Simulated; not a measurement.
# C5H5F2NbO: results and run times by method

C5H5F2NbO has 14 atoms, and is taken here with a charge of −1 and with spin multiplicity 2. A run at the PBE0-D4/def2-TZVPD level (390 basis functions) needed 16 s, on one NVIDIA H100 GPU and 2 threads of an AMD EPYC 7R13 (Zen 3). Every run below took under a minute.

Neighbour distances include: Nb–F 1.88 Å, Nb–O 1.70 Å, Nb–C 2.42 to 2.56 Å, C–C 1.41 to 1.42 Å. Single points, run with an electronic-structure code. Settings: def2-TZVPD (390 functions); unrestricted; no search from other starts; core potential. Each run used one NVIDIA H100 GPU and 2 threads of an AMD EPYC 7R13 (Zen 3).

| Method | Energy (hartree) | Wall time | Notes |
| --- | --- | --- | --- |
| PBE-D4 | −525.38916 | 13 s | started from an earlier run |
| B97M-V | −525.78866 | 21 s | started from an earlier run |
| PBE0-D4 | −525.35653 | 16 s |  |

No ratio to PBE-D4 is drawn for B97M-V or PBE0-D4, because of different settings or a start from an earlier run. The highest filled level lies above zero in at least one run, where the extra charge is then held only by the finite basis.

The PBE0-D4 run was launched with `dft run in.yaml --threads 2 --pin off --events-out ev --progress --plain --max-ram 32768MiB --backend cuda --devices 0, --max-vram 18GiB`.

Times are wall-clock times, each measured once on a host shared with other jobs, which makes it rough. Other jobs may have used the GPU too. The times of the program are those of a development build of December 2026. The results hold for the settings shown, and need not be converged.
